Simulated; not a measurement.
# How long does CCSD(T) take for BH2SeS?

BH2SeS (SMILES SB[Se-]) has 5 atoms, and is taken here with a charge of −1 and with spin multiplicity 1. A run at the CCSD(T)/def2-TZVPPD level (179 basis functions) finished in 55 s, on 2 threads of an Arm Neoverse V2.

Neighbour distances: B–Se 1.88 Å, B–S 1.85 Å, S–H 1.35 Å, B–H 1.21 Å. Single points, run with an electronic-structure code. Settings: def2-TZVPPD (179 functions). Each run used 2 threads of an Arm Neoverse V2.
- PBE-D4: 2.0 s; energy −2825.36592 hartree
- r²SCAN-D4: 5.0 s; energy −2825.88162 hartree
- B3LYP-D4: 3.9 s; energy −2826.00377 hartree
- PBE0-D4: 3.5 s; energy −2825.47989 hartree, HOMO–LUMO gap 3.92 eV
- ωB97M-V: 11 s; energy −2825.76280 hartree
- CCSD(T) (15 frozen orbitals): 55 s; energy −2823.95999 hartree, correlation energy −0.61953 hartree

On like hardware and at like settings, r²SCAN-D4 took about 2.5 times as long as PBE-D4, ωB97M-V about 5.6 times and CCSD(T) about 28 times.

The CCSD(T) run was launched with `dft run in.yaml --threads 2 --pin off --events-out ev --progress --plain --max-ram 4352MiB`.

Times are wall-clock times, each measured once on a shared host, where other jobs can slow it. The program was a development build of December 2026, and later builds may differ in speed. Unless noted, its times include a search for a lower state from other starts. The results hold for the settings shown, and need not be converged.
